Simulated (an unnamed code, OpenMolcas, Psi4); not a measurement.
# How long does CCSD(T) take for C2F3Si?

C2F3Si has 6 atoms, and is taken here with a charge of +1 and with spin multiplicity 1. A run at the CCSD(T)/cc-pVDZ level (88 basis functions) took 2.9 min in OpenMolcas, on 1 thread of an Intel Xeon Platinum 8375C (Ice Lake). Every run below took under five minutes.

Neighbour distances: Si–F 1.57 Å, Si–C 1.80 Å, C–C 1.21 Å. Single points, run with OpenMolcas 26.06. Settings: cc-pVDZ (88 functions). Each run used 1 thread of an Intel Xeon Platinum 8375C (Ice Lake).

| Method | Energy (hartree) | Correlation energy (hartree) | HOMO–LUMO gap (eV) | Wall time | Notes |
| --- | --- | --- | --- | --- | --- |
| SVWN5 | −660.98271 | – | 0.11 | 66 s |  |
| revPBE | −664.55456 | – | 0.14 | 3.3 min |  |
| M06-L | −664.68459 | – | 0.00 | 3.2 min |  |
| r²SCAN | −664.53051 | – | 0.00 | 2.5 min |  |
| HF | −662.47953 | – | 9.16 | 9.3 s |  |
| B3LYP | −664.72469 | – | 0.69 | 42 s |  |
| BHLYP | −664.54460 | – | 3.63 | 32 s |  |
| PBE0 | −664.20479 | – | 1.18 | 43 s |  |
| B2PLYP | −664.30563 | – | – | 29 s | 10 frozen orbitals |
| MP2 | −663.35473 | −0.87520 | – | 9.6 s | 10 frozen orbitals |
| CCSD(T) | −663.41595 | −0.93642 | – | 2.9 min | 10 frozen orbitals |

At the same numerical settings on the same kind of machine, B2PLYP took about 0.43 times as long as SVWN5, MP2 about 0.15 times and CCSD(T) about 2.6 times. A ratio under one can come from fewer iterations or a quieter host. MP2 gives 93 % of the correlation energy of CCSD(T).

The geometry is the same as above. Single points, computed with the unnamed code. Settings: cc-pVDZ (88 functions). Each one ran with 1 thread of an Arm Neoverse V2.

| Method | Energy (hartree) | Correlation energy (hartree) | HOMO–LUMO gap (eV) | Notes |
| --- | --- | --- | --- | --- |
| PBE | −664.21097 | – | – |  |
| r²SCAN | −664.53685 | – | – |  |
| HF | −662.52625 | – | 9.83 |  |
| HSE06 | −664.19436 | – | 0.81 |  |
| MP2 | −663.33136 | −0.80511 | – | 10 frozen orbitals |
| RPA@PBE0 | −663.65082 | −1.20069 | – | 10 frozen orbitals |

No ratio to PBE is drawn for the higher levels, because of searches for a lower state.

The geometry is the same as above. Single points, computed with Psi4 1.11. Settings: cc-pVDZ (88 functions).

| Method | Energy (hartree) | Correlation energy (hartree) | HOMO–LUMO gap (eV) | Hardware | Notes |
| --- | --- | --- | --- | --- | --- |
| HF | −662.47953 | – | 9.16 | 1 thread, Intel Xeon Platinum 8488C (Sapphire Rapids) | also forces |
| B3LYP | −664.72469 | – | 0.69 | 1 thread, Intel Xeon 6975P-C (Granite Rapids) | also forces |
| B2PLYP | −664.30571 | – | – | 1 thread, Intel Xeon 6975P-C (Granite Rapids) | 10 frozen orbitals; density fitting for correlation |
| MP2 | −663.35473 | −0.87520 | – | 1 thread, Intel Xeon Platinum 8488C (Sapphire Rapids) | 10 frozen orbitals |
| MP3 | −663.35083 | −0.87130 | – | 1 thread, Intel Xeon 6975P-C (Granite Rapids) | 10 frozen orbitals |
| CCSD | −663.38255 | −0.90302 | – | 1 thread, Intel Xeon 6975P-C (Granite Rapids) | 10 frozen orbitals |

MP2 gives 97 % of the correlation energy of CCSD. The T1 diagnostic reaches 0.046, so coupled cluster is less dependable here than usual.

The CCSD(T) run was launched with `pymolcas calc.inp > calc.log`.

Each time is the wall time of a single run on a shared host, where other jobs can slow it. Results belong to these settings; their convergence is not shown here.
